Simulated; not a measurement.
# The cost of calculations on C6H6NPSi

C6H6NPSi (SMILES N#Cc1cpcc([SiH3])c1) has 15 atoms, and is taken here as neutral and with spin multiplicity 1. A run at the r²SCAN-D4/def2-SVP level (164 basis functions) took 6.0 s, on 2 threads of an Intel Xeon Platinum 8259CL (Cascade Lake). Every run below took under ten seconds.

Neighbour distances include: C–P 1.73 to 1.74 Å, Si–C 1.90 Å, C–N 1.15 Å, C–C 1.39 to 1.42 Å. Single points, run with an electronic-structure code. Each run used 2 threads of an Intel Xeon Platinum 8259CL (Cascade Lake).

| Method | Basis | Energy (hartree) | HOMO–LUMO gap (eV) | Wall time | Notes |
| --- | --- | --- | --- | --- | --- |
| r²SCAN-D4 | def2-SVP (164 functions) | −917.18200 | 4.15 | 6.0 s | no search from other starts |
| HF | STO-3G (59 functions) | −904.14099 | – | 1.1 s |  |

No ratio is drawn from the two times, since the runs differ in settings.

The r²SCAN-D4/def2-SVP run was launched with `dft run input.yaml --threads 2 --pin off --max-ram 5220MiB --events-out events.jsonl --progress --plain --runs-dir runs`.

Each time is the wall time of a single run on a shared host, where other jobs can slow it. The times of the program are those of a development build of December 2026. Unless noted, its times include a search for a lower state from other starts. Results belong to these settings; their convergence is not shown here.
